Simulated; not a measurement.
# How long does CCSD(T) take for CH5GeNO2?

CH5GeNO2 (SMILES N[C](=O)[GeH2][OH]) has 10 atoms, and is taken here as neutral and with spin multiplicity 1. A run at the CCSD(T)/def2-TZVPP level (242 basis functions) needed 2.1 min, on 4 threads of an Intel Xeon Platinum 8488C (Sapphire Rapids). Every run below took under five minutes.

Neighbour distances include: Ge–O 1.77 Å, Ge–C 2.01 Å, C–O 1.22 Å, C–N 1.35 Å. Single points, run with an electronic-structure code. Hardware for each run: 4 threads of an Intel Xeon Platinum 8488C (Sapphire Rapids).

| Method | Basis | Energy (hartree) | Correlation energy (hartree) | HOMO–LUMO gap (eV) | Dipole (D) | Wall time | Notes |
| --- | --- | --- | --- | --- | --- | --- | --- |
| LDA | def2-TZVPP (242 functions) | −2318.41563 | – | 4.66 | – | 1.0 s |  |
| BLYP-D4 | def2-TZVPP (242 functions) | −2323.47458 | – | 4.74 | – | 1.4 s |  |
| B97M-V | def2-TZVPP (242 functions) | −2323.01412 | – | 5.37 | – | 4.8 s |  |
| r²SCAN | def2-TZVPP (242 functions) | −2323.32390 | – | – | 4.55 | 3.1 s | also forces |
| HSE06-D4 | def2-TZVPP (242 functions) | −2322.91886 | – | 6.39 | – | 2.5 s |  |
| PBE0-D4 | def2-TZVPP (242 functions) | −2322.93027 | – | 7.18 | – | 2.1 s |  |
| ωB97X-V | def2-TZVPP (242 functions) | −2323.18522 | – | 11.80 | – | 5.5 s |  |
| B2PLYP | def2-TZVPP (242 functions) | −2322.91624 | – | – | – | 4.1 s | 13 frozen orbitals |
| MP2 | def2-QZVPP (467 functions) | −2321.93561 | −1.42448 | – | – | 19 s | 13 frozen orbitals |
| RPA@PBE | def2-TZVPP (242 functions) | −2322.07603 | −1.69940 | – | – | 4.4 s | 13 frozen orbitals |
| CCSD(T) | def2-TZVPP (242 functions) | −2321.61384 | −1.15619 | – | – | 2.1 min | 13 frozen orbitals |

On like hardware and at like settings, B2PLYP/def2-TZVPP took about 4.1 times as long as LDA/def2-TZVPP, RPA@PBE/def2-TZVPP about 4.4 times and CCSD(T)/def2-TZVPP about 130 times. No ratio to LDA/def2-TZVPP is drawn for r²SCAN/def2-TZVPP or MP2/def2-QZVPP, since the runs differ in settings.

The CCSD(T)/def2-TZVPP run was launched with `dft run in.yaml --threads 4 --pin off --events-out ev --progress --plain --max-ram 10444MiB`.

Times are wall-clock times, each measured once on a shared host, where other jobs can slow it. The times of the program are those of a development build of December 2026. Unless noted, its times include a search for a lower state from other starts. Results belong to these settings; their convergence is not shown here.
